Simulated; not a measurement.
# ThN: results and run times by method

The system is a crystal of composition ThN. A run at the HSE06 level (4 atoms, 6×6×6 k mesh) needed 3.4 min, on 2 threads of an Arm Neoverse V1. Every run below took under five minutes.

Cell: 4 atoms, space group Cmcm, edges of 7.279, 7.279 and 3.471 Å, angles of 90°, 90° and 152.4°, 21.27 Å³ per atom. Single points with forces, stress, populations and fields on a grid, run with an electronic-structure code. Settings: no spin polarisation. Hardware for each run: 2 threads of an Arm Neoverse V1.
- PBE (plane waves to 420 eV with PAW; 10×10×10 mesh; also bands on a path, DOS and Bader charges): 70 s; no gap, pressure 0.0 GPa, largest force 0.002 eV/Å
- r²SCAN (plane waves to 500 eV with PAW; 10×10×10 mesh): 45 s; no gap, pressure −0.1 GPa, largest force 0.063 eV/Å
- HSE06 (plane waves to 420 eV with PAW; 6×6×6 mesh): 3.4 min; no gap, pressure −1.9 GPa, largest force 0.450 eV/Å

No ratio to PBE is drawn for r²SCAN or HSE06, since the runs differ in settings.

The HSE06 run was launched with `dft run input.yaml --threads 2 --pin off --max-ram 3072MiB --backend cpu --events-out ev --progress --plain --runs-dir out`.

Each time is the wall time of a single run on a host shared with other jobs, which makes it rough. The times of the program are those of a development build of December 2026. Results belong to these settings; their convergence is not shown here.
